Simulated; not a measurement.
C2H2Si: results and run times by method

C2H2Si (SMILES [CH]=C=[SiH-]) has 5 atoms, and is taken here with a charge of −1 and with spin multiplicity 2. A run at the CCSD(T)/def2-SVPD level (80 basis functions) took 7.2 s, on 1 thread of an Arm Neoverse V2. Every run below took under ten seconds.

Neighbour distances: Si–C 1.87 Å, C–C 1.24 Å, Si–H 1.55 Å, C–H 1.07 Å. Single points, run with an electronic-structure code. Settings: unrestricted. Each run used 1 thread of an Arm Neoverse V2.

Method   Basis                        Energy (hartree)  Correlation energy (hartree)  Wall time  Notes
PBE0     def2-TZVPD (135 functions)   −366.63724        –                             5.1 s      also forces
MP2      def2-TZVPPD (156 functions)  −366.18271        −0.40733                      6.6 s      7 frozen orbitals
CCSD(T)  def2-SVPD (80 functions)     −365.98826        −0.40115                      7.2 s      7 frozen orbitals

No ratio to PBE0/def2-TZVPD is drawn for MP2/def2-TZVPPD or CCSD(T)/def2-SVPD, since the runs differ in settings. The highest filled level lies above zero in at least one run, where the extra charge is then held only by the finite basis.

Another geometry was used too. Neighbour distances: Si–C 1.80 Å, C–C 1.22 Å, Si–H 1.46 Å, C–H 1.06 Å. Single point, computed with an electronic-structure code. Settings: def2-SVPD (80 functions); unrestricted; no search from other starts. r²SCAN-D4 took 2.8 s on 1 thread of an Arm Neoverse V2. Result: energy −366.59327 hartree.

The CCSD(T)/def2-SVPD run was launched with:
    dft run input.yaml --threads 1 --pin off --max-ram 2610MiB --events-out events.jsonl --progress --plain --runs-dir runs

Times are wall-clock times, each measured once on a host shared with other jobs, which makes it rough. The program was a development build of December 2026, and later builds may differ in speed. Unless noted, its times include a search for a lower state from other starts. Results belong to these settings; their convergence is not shown here.
